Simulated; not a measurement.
# What PBE and CCSDT(Q) cost for CAlGe

CAlGe has 3 atoms, and is taken here as neutral and with spin multiplicity 4, which need not be its ground state. A run at the CCSDT(Q)/cc-pVTZ level (107 basis functions) took 43 s, on one NVIDIA H100 GPU and 2 threads of an AMD EPYC 7R13 (Zen 3). Every run below took under a minute.

Neighbour distances: Ge–C 1.74 Å, Al–C 1.81 Å. Single points, computed with an electronic-structure code. Settings: cc-pVTZ (107 functions).

| Method | Energy (hartree) | Correlation energy (hartree) | Dipole (D) | Wall time | Hardware | Notes |
| --- | --- | --- | --- | --- | --- | --- |
| PBE | −2356.89950 | – | – | 3.9 s | 1 × NVIDIA H100 + 2 threads, AMD EPYC 7R13 (Zen 3) | unrestricted |
| B97M-V | −2356.94674 | – | – | 6.5 s | 1 × NVIDIA H100 + 2 threads, AMD EPYC 7R13 (Zen 3) | unrestricted |
| r²SCAN | −2357.33928 | – | 2.00 | 6.0 s | 1 × NVIDIA H100 + 2 threads, AMD EPYC 7R13 (Zen 3) | unrestricted; also forces |
| HF | −2355.04217 | – | – | 20 s | 1 thread, AMD EPYC 7R13 (Zen 3) | unrestricted |
| B3LYP | −2357.45894 | – | – | 3.8 s | 1 × NVIDIA H100 + 2 threads, AMD EPYC 7R13 (Zen 3) | unrestricted |
| PBE0 | −2356.96870 | – | 1.89 | 3.4 s | 1 × NVIDIA H100 + 2 threads, AMD EPYC 7R13 (Zen 3) | unrestricted; also forces |
| ωB97M-V | −2357.24261 | – | 2.62 | 6.0 s | 1 × NVIDIA H100 + 2 threads, AMD EPYC 7R13 (Zen 3) | unrestricted; also forces |
| B2PLYP | −2356.82906 | – | – | 4.1 s | 1 × NVIDIA H100 + 2 threads, AMD EPYC 7R13 (Zen 3) | 20 frozen orbitals; unrestricted |
| RPA@PBE | −2355.47133 | −0.48040 | – | 4.8 s | 1 × NVIDIA H100 + 2 threads, AMD EPYC 7R13 (Zen 3) | 20 frozen orbitals; unrestricted |
| BCCD(T) | −2355.33048 | −0.29240 | – | 43 s | 1 × NVIDIA H100 + 2 threads, AMD EPYC 7R13 (Zen 3) | 20 frozen orbitals; restricted open-shell |
| CCSDT(Q) | −2355.33630 | −0.29413 | – | 43 s | 1 × NVIDIA H100 + 2 threads, AMD EPYC 7R13 (Zen 3) | 20 frozen orbitals; unrestricted |

No ratio to PBE is drawn for the higher levels, because of different settings or searches for a lower state. The T1 diagnostic reaches 0.070, so coupled cluster is less dependable here than usual. A busy host probably lengthened the run of B3LYP.

The CCSDT(Q) run was launched with `dft run in.yaml --threads 2 --pin off --events-out ev --progress --plain --max-ram 16896MiB --backend cuda --devices 0, --max-vram 18GiB`.

Each time is the wall time of a single run on a shared host, where other jobs can slow it. Other jobs may have used the GPU too. The times of the program are those of a development build of December 2026. Unless noted, its times include a search for a lower state from other starts. Results belong to these settings; their convergence is not shown here.
